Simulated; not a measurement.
# CH5BO2Se: results and run times by method

CH5BO2Se has 10 atoms, and is taken here as neutral and with spin multiplicity 1. A run at the CCSD(T)/def2-TZVPP level (242 basis functions) took 3.2 min, on 4 threads of an Arm Neoverse V2.

Neighbour distances include: B–Se 2.05 Å, C–O 1.28 to 1.30 Å, B–C 1.58 Å, Se–H 1.47 Å. Single points, run with an electronic-structure code. Hardware for each run: 4 threads of an Arm Neoverse V2.

| Method | Basis | Energy (hartree) | Correlation energy (hartree) | HOMO–LUMO gap (eV) | Dipole (D) | Wall time | Notes |
| --- | --- | --- | --- | --- | --- | --- | --- |
| BLYP-D4 | def2-TZVPP (242 functions) | −2618.06907 | – | 3.26 | – | 2.0 s |  |
| revPBE-D4 | def2-TZVPP (242 functions) | −2617.83602 | – | 3.36 | – | 1.9 s |  |
| B97M-V | def2-TZVPP (242 functions) | −2617.60048 | – | 3.92 | – | 7.5 s |  |
| r²SCAN-D4 | def2-TZVPP (242 functions) | −2617.95488 | – | 3.80 | 2.62 | 4.5 s | also forces |
| HSE06-D4 | def2-TZVPP (242 functions) | −2617.54891 | – | 4.73 | – | 3.0 s |  |
| LC-ωPBE | def2-TZVPP (242 functions) | −2617.61327 | – | 10.51 | – | 2.4 s |  |
| PBE0-D4 | def2-TZVPP (242 functions) | −2617.55702 | – | 5.51 | – | 2.8 s |  |
| B2PLYP | def2-TZVPP (242 functions) | −2617.53363 | – | – | – | 4.9 s | 13 frozen orbitals |
| MP2 | def2-QZVPP (467 functions) | −2616.57692 | −1.38905 | – | – | 21 s | 13 frozen orbitals |
| RPA@PBE | def2-TZVPP (242 functions) | −2616.67651 | −1.61550 | – | – | 4.7 s | 13 frozen orbitals |
| CCSD(T) | def2-TZVPP (242 functions) | −2616.22891 | −1.09797 | – | – | 3.2 min | 13 frozen orbitals |

With matching settings and hardware, B2PLYP/def2-TZVPP took about 2.5 times as long as BLYP-D4/def2-TZVPP, RPA@PBE/def2-TZVPP about 2.3 times and CCSD(T)/def2-TZVPP about 97 times. No ratio to BLYP-D4/def2-TZVPP is drawn for r²SCAN-D4/def2-TZVPP or MP2/def2-QZVPP, since the runs differ in settings.

The CCSD(T)/def2-TZVPP run was launched with `dft run in.yaml --threads 4 --pin off --events-out ev --progress --plain --max-ram 10444MiB`.

Each time is the wall time of a single run on a shared host, where other jobs can slow it. The program was a development build of December 2026, and later builds may differ in speed. Unless noted, its times include a search for a lower state from other starts. The results hold for the settings shown, and need not be converged.
